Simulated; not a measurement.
# What r²SCAN and PBE0 cost for C3H7CdF

C3H7CdF has 12 atoms, and is taken here as neutral and with spin multiplicity 3, which need not be its ground state. A run at the PBE0/def2-TZVPD level (254 basis functions) needed 26 s, on 2 threads of an Arm Neoverse V2.

Neighbour distances: Cd–F 1.94 Å, Cd–C 2.10 Å, C–C 1.52 Å, C–H 1.10 to 1.11 Å. Single point, computed with an electronic-structure code. Settings: def2-TZVPD (254 functions); unrestricted; core potential. PBE0 took 26 s on 2 threads of an Arm Neoverse V2. Result: energy −385.80958 hartree.

Another geometry was used too. Neighbour distances: Cd–F 2.03 Å, Cd–C 2.17 Å, C–C 1.52 to 1.53 Å, C–H 1.09 to 1.10 Å. Single point, run with an electronic-structure code. Settings: def2-SVP (122 functions); unrestricted; no search from other starts; core potential. r²SCAN-D4 took 5.4 s on 2 threads of an Arm Neoverse V2. Result: energy −385.76755 hartree.

The PBE0/def2-TZVPD run was launched with `dft run input.yaml --threads 2 --pin off --max-ram 5220MiB --events-out events.jsonl --progress --plain --runs-dir runs`.

Each time is the wall time of a single run on a shared host, where other jobs can slow it. The times of the program are those of a development build of December 2026. Unless noted, its times include a search for a lower state from other starts. Results belong to these settings; their convergence is not shown here.
